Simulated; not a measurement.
# C22H22N4S4Si2: results and run times by method

C22H22N4S4Si2 (SMILES C[Si](C)(C)C#Cc1cnc(-c2cnc(-c3cnc(-c4cnc(C#C[Si](C)(C)C)s4)s3)s2)s1) has 54 atoms, and is taken here as neutral and with spin multiplicity 1. A run at the PBE0-D4/def2-SVP level (582 basis functions) needed 3.3 s, on one NVIDIA H100 GPU and 2 threads of an AMD EPYC 7R13 (Zen 3), building on an earlier run. Every run below took under ten seconds.

Neighbour distances include: C–S 1.73 to 1.77 Å, Si–C 1.85 to 1.88 Å, C–N 1.32 to 1.35 Å, C–C 1.23 to 1.44 Å. Single points, computed with an electronic-structure code. Settings: def2-SVP (582 functions); no search from other starts; density fitting; started from an earlier run. Each one ran with one NVIDIA H100 GPU and 2 threads of an AMD EPYC 7R13 (Zen 3).

| Method | Energy (hartree) | HOMO–LUMO gap (eV) | Dipole (D) | Wall time | Notes |
| --- | --- | --- | --- | --- | --- |
| PBE-D4 | −3238.66217 | 1.76 | 3.40 | 4.2 s | also forces |
| r²SCAN-D4 | −3240.14473 | 1.89 | – | 4.2 s |  |
| PBE0-D4 | −3238.90127 | 3.08 | – | 3.3 s |  |

No ratio to PBE-D4 is drawn for r²SCAN-D4 or PBE0-D4, since the runs differ in settings.

The PBE0-D4 run was launched with `dft run in.yaml --threads 2 --pin off --events-out ev --progress --plain --max-ram 20480MiB --backend cuda --devices 0, --max-vram 18GiB`.

Each time is the wall time of a single run on a host shared with other jobs, which makes it rough. Other jobs may have used the GPU too. The program was a development build of December 2026, and later builds may differ in speed. The results hold for the settings shown, and need not be converged.
